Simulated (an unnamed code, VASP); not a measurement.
# Mg2SiSe4 at 2 levels of theory: results, times and hardware

The system is a crystal of composition Mg2SiSe4. A relaxation of cell and atoms at the r²SCAN+rVV10 level (7 atoms, 6×6×4 k mesh) took 3.0 h in VASP, with 1 MPI rank on an AMD EPYC (Zen 5).

Starting cell: 7 atoms, space group C2/m, edges of 6.851, 6.851 and 6.554 Å, angles of 117°, 117° and 32.4°, 20.77 Å³ per atom. Relaxation of cell and atoms, computed with VASP 6.6.1. Settings: plane waves to 660 eV with PAW (Mg, Se, Si); a 6×6×4 k mesh; no spin polarisation. r²SCAN+rVV10 took 3.0 h with 1 MPI rank on an AMD EPYC (Zen 5). Result: relaxed volume 20.90 Å³/atom, gap 0.46 eV.

The time of r²SCAN+rVV10 includes a first relaxation with PBE, which took 23 min.

Starting cell: 7 atoms, space group C2/m, edges of 7.574, 7.574 and 6.769 Å, angles of 116.4°, 116.4° and 29.9°, 24.58 Å³ per atom. Relaxation of cell and atoms, run with the unnamed code. Further output: fields on a grid. Settings: plane waves to 420 eV with PAW; a 6×6×4 k mesh; no spin polarisation. PBEsol result: relaxed volume 20.77 Å³/atom, gap 0.04 eV.

Each step of the r²SCAN+rVV10 run was launched with `mpirun -np 1 vasp_std > vasp.out`.

Each time is the wall time of a single run on a shared host, where other jobs can slow it. The unnamed code was a development build of December 2026. Gaps are read on the k mesh, which can miss the band edges. The results hold for the settings shown, and need not be converged.
